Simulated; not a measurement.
What PBE and CCSDT(Q) cost for MoSiH2

MoSiH2 has 4 atoms, and is taken here with a charge of +1 and with spin multiplicity 4, which need not be its ground state. A run at the CCSDT(Q)/def2-SVP level (59 basis functions) took 1.7 min, on 1 thread of an Intel Xeon 6975P-C (Granite Rapids). Every run below took under five minutes.

Neighbour distances: Mo–Si 2.17 Å, Mo–H 1.77 Å, Si–H 1.49 to 1.68 Å. Single points, computed with an electronic-structure code. Settings: def2-SVP (59 functions); unrestricted; core potential. Hardware for each run: 1 thread of an Intel Xeon 6975P-C (Granite Rapids).

Method    Energy (hartree)  Correlation energy (hartree)  Wall time  Notes
LDA       −357.08562        –                             0.81 s
PBE       −358.27938        –                             1.6 s
r²SCAN    −358.41753        –                             2.4 s
HF        −357.22579        –                             2.0 s
B3LYP     −358.44585        –                             2.3 s
PBE0      −358.27408        –                             2.4 s
ωB97M-V   −358.28097        –                             11 s
B2PLYP    −358.08386        –                             4.6 s      9 frozen orbitals
MP2       −357.39227        −0.16648                      3.7 s      9 frozen orbitals; also forces
RPA@PBE   −357.55542        −0.38698                      2.9 s      9 frozen orbitals
CCSD(T)   −357.44629        −0.22050                      12 s       9 frozen orbitals
CCSDT(Q)  −357.45071        −0.22492                      1.7 min    9 frozen orbitals

No ratio to PBE is drawn for the higher levels, because of different settings or searches for a lower state. ⟨S²⟩ of the unrestricted determinant reaches 4.67, against 3.75 for a pure spin state. CCSDT(Q) lies 4.42 millihartree below CCSD(T). The T1 diagnostic reaches 0.093, so coupled cluster is less dependable here than usual.

The CCSDT(Q) run was launched with:
    dft run in.yaml --threads 1 --pin off --events-out ev --progress --plain --max-ram 2393MiB

Times are wall-clock times, each measured once on a host shared with other jobs, which makes it rough. The times of the program are those of a development build of December 2026. Unless noted, its times include a search for a lower state from other starts. The results hold for the settings shown, and need not be converged.
